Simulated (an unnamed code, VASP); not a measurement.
# The cost of calculations on PtAu2Sb2

The system is a crystal of composition PtAu2Sb2. A relaxation of cell and atoms at the r²SCAN+rVV10 level (10 atoms, 6×6×6 k mesh) needed 4.5 min in the unnamed code, on 4 threads of an Arm Neoverse V1.

Starting cell: 10 atoms, space group Ibam, edges of 7.112 Å, angles of 126.1°, 74.7° and 132.4°, 20.91 Å³ per atom. Relaxation of cell and atoms, computed with the unnamed code. Settings: plane waves to 500 eV with PAW; a 6×6×6 k mesh; no spin polarisation. r²SCAN+rVV10 took 4.5 min on 4 threads of an Arm Neoverse V1. Result: relaxed volume 21.14 Å³/atom, no gap.

The cell is the same as at the start above. Single point with forces and stress, computed with VASP 6.6.1. Settings: plane waves to 500 eV with PAW (Au, Pt, Sb); a 6×6×6 k mesh; no spin polarisation; PBEsol. Result: no gap, pressure −0.2 GPa, largest force 0.011 eV/Å.

The r²SCAN+rVV10 run was launched with `dft run input.yaml --threads 4 --pin off --max-ram 4608MiB --backend cpu --events-out ev --progress --plain --runs-dir out`.

Times are wall-clock times, each measured once on a shared host, where other jobs can slow it. The unnamed code was a development build of December 2026, and later builds may differ in speed. Results belong to these settings; their convergence is not shown here.
